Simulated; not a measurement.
# C6H7N3 at 3 levels of theory: results, times and hardware

C6H7N3 (SMILES CCn1cncc1C#N) has 16 atoms, and is taken here as neutral and with spin multiplicity 1. A run at the CCSD(T)/def2-SVP level (161 basis functions) needed 71 s, on 4 threads of an Arm Neoverse V1. Every run below took under five minutes.

Neighbour distances: C–N 1.17 to 1.46 Å, C–C 1.39 to 1.52 Å, C–H 1.09 to 1.10 Å. Single points, run with an electronic-structure code. Each run used 4 threads of an Arm Neoverse V1.
- MP2 (def2-TZVPP, 377 functions; 9 frozen orbitals): 17 s; energy −396.31327 hartree, correlation energy −1.55553 hartree
- CCSD(T) (def2-SVP, 161 functions; 9 frozen orbitals): 71 s; energy −395.69426 hartree, correlation energy −1.37737 hartree

No ratio is drawn from the two times, since the runs differ in settings.

Another geometry was used too. Neighbour distances: C–N 1.15 to 1.44 Å, C–C 1.38 to 1.53 Å, C–H 1.07 to 1.09 Å. Single point, computed with an electronic-structure code. Settings: def2-SVP (161 functions); no search from other starts. r²SCAN-D4 took 2.7 s on 4 threads of an Arm Neoverse V1. Result: energy −396.57096 hartree.

The CCSD(T)/def2-SVP run was launched with `dft run input.yaml --threads 4 --pin off --max-ram 7830MiB --events-out events.jsonl --progress --plain --runs-dir runs`.

Each time is the wall time of a single run on a host shared with other jobs, which makes it rough. The times of the program are those of a development build of December 2026. Unless noted, its times include a search for a lower state from other starts. The results hold for the settings shown, and need not be converged.
